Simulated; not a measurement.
# Timings for CH2ClZn: PBE, CCSD(T) and more

CH2ClZn has 5 atoms, and is taken here with a charge of +1 and with spin multiplicity 1. A run at the CCSD(T)/def2-TZVPP level (165 basis functions) took 23 s, on 2 threads of an Intel Xeon Platinum 8259CL (Cascade Lake). Every run below took under a minute.

Neighbour distances: Zn–C 2.07 Å, C–Cl 1.70 Å, C–H 1.09 Å. Single points, computed with an electronic-structure code. Settings: def2-TZVPP (165 functions). Each run used 2 threads of an Intel Xeon Platinum 8259CL (Cascade Lake).

| Method | Energy (hartree) | Correlation energy (hartree) | HOMO–LUMO gap (eV) | Wall time | Notes |
| --- | --- | --- | --- | --- | --- |
| PBE-D4 | −2278.11360 | – | – | 3.4 s |  |
| r²SCAN-D4 | −2278.53972 | – | – | 6.0 s |  |
| B3LYP-D4 | −2278.68613 | – | – | 3.7 s |  |
| PBE0-D4 | −2278.16651 | – | 3.89 | 5.5 s |  |
| ωB97M-V | −2278.46626 | – | – | 14 s |  |
| CCSD(T) | −2276.91106 | −0.85406 | – | 23 s | 15 frozen orbitals |

With matching settings and hardware, r²SCAN-D4 took about 1.8 times as long as PBE-D4, ωB97M-V about 4.0 times and CCSD(T) about 6.8 times.

The CCSD(T) run was launched with `dft run in.yaml --threads 2 --pin off --events-out ev --progress --plain --max-ram 4352MiB`.

Each time is the wall time of a single run on a shared host, where other jobs can slow it. The times of the program are those of a development build of December 2026. Unless noted, its times include a search for a lower state from other starts. Results belong to these settings; their convergence is not shown here.
